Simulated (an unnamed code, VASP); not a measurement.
# CdBr2: results and run times by method

The system is a crystal of composition CdBr2.

Cell: 3 atoms, space group R-3m, edges of 6.690 Å, angles of 34.6°, 28.75 Å³ per atom. Single points, computed with the unnamed code. Settings: no spin polarisation.

| Method | Basis | k mesh | Gap (eV) | Pressure (GPa) | Largest force (eV/Å) | Wall time | Hardware | Notes |
| --- | --- | --- | --- | --- | --- | --- | --- | --- |
| PBE | PAW, 420 eV | 8×8×8 | 2.82 | 2.3 | 0.095 | 3.2 s | 2 threads, Arm Neoverse V2 | also forces, stress and bands on a path |
| r²SCAN | PAW, 500 eV | 8×8×8 | 3.45 | 0.9 | 0.011 | 8.1 s | 2 threads, Arm Neoverse V2 | also forces, stress and bands on a path |
| HSE06 | PAW, 420 eV | 6×6×6 | 4.01 | 1.1 | 0.076 | 1.8 min | 4 threads, Intel Xeon Platinum 8375C (Ice Lake) | also forces, stress and bands on a path |
| PBE0 | PAW, 420 eV | 6×6×6 | 4.70 | 1.1 | 0.082 | 2.0 min | 2 threads, Intel Xeon 6975P-C (Granite Rapids) | also forces, stress and bands on a path |
| G₀W₀@HSE06 | PAW, 420 eV | 6×6×6 | 5.04 | – | – | 3.5 min | 1 × NVIDIA H100 + 2 threads, AMD EPYC 7R13 (Zen 3) | 472 empty bands; screening to 180 eV; contour deformation |
| G₀W₀@PBE | PAW, 420 eV | 6×6×6 | 4.41 | – | – | 2.3 min | 1 × NVIDIA H100 + 2 threads, AMD EPYC 7R13 (Zen 3) | 472 empty bands; screening to 180 eV; contour deformation |
| G₀W₀@PBE0 | PAW, 420 eV | 6×6×6 | 5.25 | – | – | 3.8 min | 1 × NVIDIA H100 + 2 threads, AMD EPYC 7R13 (Zen 3) | 472 empty bands; screening to 180 eV; contour deformation |

No ratio to PBE is drawn for the higher levels, since the runs differ in hardware or settings. The 5.04 eV of G₀W₀@HSE06 is a quasiparticle gap; its starting point has 4.01 eV.

Another cell: 3 atoms, space group R-3m, edges of 6.628 Å, angles of 34.7°, 28.03 Å³ per atom. Single points, run with VASP 6.6.1. Settings: no spin polarisation.

| Method | Basis | k mesh | Gap (eV) | Lowest direct exciton (eV) | Pressure (GPa) | Largest force (eV/Å) | Hardware | Notes |
| --- | --- | --- | --- | --- | --- | --- | --- | --- |
| PBEsol | PAW (Br, Cd), 520 eV | 6×6×6 | 2.72 | – | 0.9 | 0.030 | 1 MPI rank, Intel Xeon Platinum 8259CL (Cascade Lake) | also forces and stress |
| r²SCAN | PAW (Br, Cd), 520 eV | 6×6×6 | 3.50 | – | 2.3 | 0.165 | 1 MPI rank, Intel Xeon Platinum 8259CL (Cascade Lake) | also forces and stress |
| G₀W₀@LDA | PAW (Br_GW, Cd_GW), 450 eV | 4×4×4 | 4.28 | – | – | – | 1 MPI rank, Intel Xeon Platinum 8488C (Sapphire Rapids) | 203 bands; screening to 100 eV; PRECFOCK = Fast |
| G₀W₀+BSE@PBE | PAW (Br_GW, Cd_GW), 500 eV | 4×4×4 | 4.46 | 4.03 | – | – | 1 MPI rank, Intel Xeon Platinum 8559C (Emerald Rapids) | 385 bands; screening to 120 eV; BSE over 4 filled and 6 empty bands; PRECFOCK = Fast in GW |

From PBEsol to r²SCAN the gap goes from 2.72 to 3.50 eV. The 4.28 eV of G₀W₀@LDA is a quasiparticle gap; its starting point has 2.60 eV. The exciton of G₀W₀+BSE@PBE is to be compared with that run's direct quasiparticle gap of 4.61 eV.

Starting cell: 3 atoms, space group R-3m, edges of 6.709 Å, angles of 34.7°, 29.11 Å³ per atom. Relaxation of cell and atoms, run with the unnamed code. Further output: fields on a grid. Settings: plane waves to 500 eV with PAW; a 6×6×6 k mesh; no spin polarisation. r²SCAN+rVV10 took 23 s on 2 threads of an Intel Xeon 6975P-C (Granite Rapids). Result: relaxed volume 28.75 Å³/atom, gap 3.39 eV.

Each step of the G₀W₀+BSE@PBE run was launched with `mpirun -np 1 vasp_std > vasp.out`.

Times are wall-clock times, each measured once on a shared host, where other jobs can slow it. Other jobs may have used the GPU too. The times of the unnamed code are those of a development build of December 2026. Gaps are read on the k mesh, which can miss the band edges. The results hold for the settings shown, and need not be converged.
